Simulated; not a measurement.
# What HF and r²SCAN cost for CH2AlGaSi

CH2AlGaSi (SMILES [AlH2][Si]#[C][Ga]) has 6 atoms, and is taken here as neutral and with spin multiplicity 1. A run at the r²SCAN-D4/def2-SVP level (92 basis functions) took 2.0 s, on 2 threads of an Arm Neoverse V1.

Neighbour distances: Ga–C 2.05 Å, Al–Si 2.38 Å, Si–C 1.72 Å, Al–H 1.59 Å. Single points, computed with an electronic-structure code. Hardware for each run: 2 threads of an Arm Neoverse V1.
- r²SCAN-D4 (def2-SVP, 92 functions; no search from other starts): 2.0 s; energy −2495.41434 hartree
- HF (STO-3G, 43 functions): 1.8 s; energy −2463.77927 hartree

No ratio is drawn from the two times, since the runs differ in settings.

The r²SCAN-D4/def2-SVP run was launched with `dft run input.yaml --threads 2 --pin off --max-ram 4350MiB --events-out events.jsonl --progress --plain --runs-dir runs`.

Each time is the wall time of a single run on a shared host, where other jobs can slow it. The times of the program are those of a development build of December 2026. Unless noted, its times include a search for a lower state from other starts. Results belong to these settings; their convergence is not shown here.
